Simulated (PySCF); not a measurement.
# How long does PBE0 take for C4H12BNSi?

C4H12BNSi has 19 atoms, and is taken here as neutral and with spin multiplicity 1. An NMR calculation at the PBE0/pcSseg-1 level (186 basis functions) finished in 21 s in PySCF, on 1 thread of an Arm Neoverse V2. Every run below took under a minute.

Neighbour distances include: Si–N 1.78 Å, C–N 1.50 Å, B–N 1.65 Å, C–C 1.51 to 1.54 Å. NMR calculations, computed with PySCF 2.14.0 (with in-house routines). Settings: pcSseg-1 (186 functions); density fitting. Each one ran with 1 thread of an Arm Neoverse V2.

| Method | Mean C shielding (ppm) | Mean H shielding (ppm) | HOMO–LUMO gap (eV) | Wall time | Notes |
| --- | --- | --- | --- | --- | --- |
| KT2 | 153.5 | 29.08 | 4.98 | 31 s |  |
| PBE0 | 155.9 | 29.24 | 7.28 | 21 s | continuum solvent, cyclohexane |

No ratio is drawn from the two times, since the runs differ in settings.

Each time is the wall time of a single run on a host shared with other jobs, which makes it rough. The results hold for the settings shown, and need not be converged.
